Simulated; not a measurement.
# What r²SCAN and CCSD(T) cost for C2O2

C2O2 (SMILES [O-]C1=[C]O1) has 4 atoms, and is taken here with a charge of −1 and with spin multiplicity 2. A run at the CCSD(T)/def2-SVPD level (86 basis functions) took 21 s, on 1 thread of an Intel Xeon at 2.5 GHz (Skylake/Cascade Lake).

Neighbour distances: C–O 1.22 to 1.61 Å, C–C 1.40 Å. Single points, run with an electronic-structure code. Settings: unrestricted. Each run used 1 thread of an Intel Xeon at 2.5 GHz (Skylake/Cascade Lake).

| Method | Basis | Energy (hartree) | Correlation energy (hartree) | Wall time | Notes |
| --- | --- | --- | --- | --- | --- |
| PBE0 | def2-TZVPD (154 functions) | −226.41547 | – | 12 s | also forces |
| MP2 | def2-TZVPPD (154 functions) | −226.20263 | −0.75324 | 9.3 s | 4 frozen orbitals |
| CCSD(T) | def2-SVPD (86 functions) | −225.85019 | −0.66173 | 21 s | 4 frozen orbitals |

No ratio to PBE0/def2-TZVPD is drawn for MP2/def2-TZVPPD or CCSD(T)/def2-SVPD, since the runs differ in settings.

Another geometry was used too. Neighbour distances: C–O 1.22 to 1.54 Å, C–C 1.37 Å. Single point, run with an electronic-structure code. Settings: def2-SVPD (86 functions); unrestricted; no search from other starts. r²SCAN-D4 took 3.9 s on 1 thread of an Intel Xeon at 2.5 GHz (Skylake/Cascade Lake). Result: energy −226.29676 hartree.

The CCSD(T)/def2-SVPD run was launched with `dft run input.yaml --threads 1 --pin off --max-ram 2610MiB --events-out events.jsonl --progress --plain --runs-dir runs`.

Each time is the wall time of a single run on a shared host, where other jobs can slow it. The times of the program are those of a development build of December 2026. Unless noted, its times include a search for a lower state from other starts. The results hold for the settings shown, and need not be converged.
